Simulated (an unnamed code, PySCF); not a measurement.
Timings for ZrHSF3: PBE, CCSD(T) and more

ZrHSF3 has 6 atoms, and is taken here as neutral and with spin multiplicity 1. A run at the CCSD(T)/def2-SVP level (96 basis functions) finished in 1.8 min in PySCF, on 2 threads of an Arm Neoverse V2.

Neighbour distances: Zr–S 2.44 Å, Zr–F 1.89 Å, S–H 1.35 Å. Single points, computed with PySCF 2.14.0. Settings: density fitting; core potential. Each run used 2 threads of an Arm Neoverse V2.

Method     Basis                       Energy (hartree)  Correlation energy (hartree)  HOMO–LUMO gap (eV)  Dipole (D)  Wall time  Notes
PBE-D4     def2-TZVPP (205 functions)  −745.41348        –                             4.23                0.74        20 s
SVWN5      def2-TZVPP (205 functions)  −742.48378        –                             4.13                0.82        16 s
r²SCAN-D4  def2-TZVPP (205 functions)  −745.72554        –                             4.70                0.76        41 s
B3LYP-D4   def2-TZVPP (205 functions)  −745.88635        –                             5.83                0.76        18 s
PBE0-D4    def2-TZVPP (205 functions)  −745.40770        –                             6.33                0.78        17 s
ωB97M-V    def2-TZVPP (205 functions)  −745.66620        –                             10.55               0.71        64 s
PBE-QIDH   def2-TZVPP (205 functions)  −745.22493        –                             –                   –           17 s       8 frozen orbitals
MP2        def2-TZVPP (205 functions)  −744.70047        −1.27614                      –                   –           6.3 s      8 frozen orbitals
CCSD(T)    def2-SVP (96 functions)     −743.86635        −0.97545                      –                   –           1.8 min    8 frozen orbitals

At the same numerical settings on the same kind of machine, ωB97M-V/def2-TZVPP took about 3.1 times as long as PBE-D4/def2-TZVPP, PBE-QIDH/def2-TZVPP about 0.84 times and MP2/def2-TZVPP about 0.31 times. A ratio under one can come from fewer iterations or a quieter host. No ratio to PBE-D4/def2-TZVPP is drawn for CCSD(T)/def2-SVP, since the runs differ in settings.

Neighbour distances: Zr–S 2.44 Å, Zr–F 1.89 Å, S–H 1.35 Å. Single points, run with the unnamed code. Settings: def2-SVP (96 functions); core potential. Each one ran with 1 thread of an Arm Neoverse V1.

Method   Energy (hartree)  Correlation energy (hartree)  HOMO–LUMO gap (eV)  Notes
PBE      −744.88721        –                             4.22
r²SCAN   −745.19931        –                             4.68
HF       −742.89141        –                             12.38
PBE0     −744.88265        –                             6.31
MP2      −743.82902        −0.93760                      –                   8 frozen orbitals
CCSD(T)  −743.86626        −0.97484                      –                   8 frozen orbitals

MP2 gives 96 % of the correlation energy of CCSD(T).

The CCSD(T)/def2-SVP (PySCF) run was launched with:
    python input.py

Each time is the wall time of a single run on a host shared with other jobs, which makes it rough. Results belong to these settings; their convergence is not shown here.
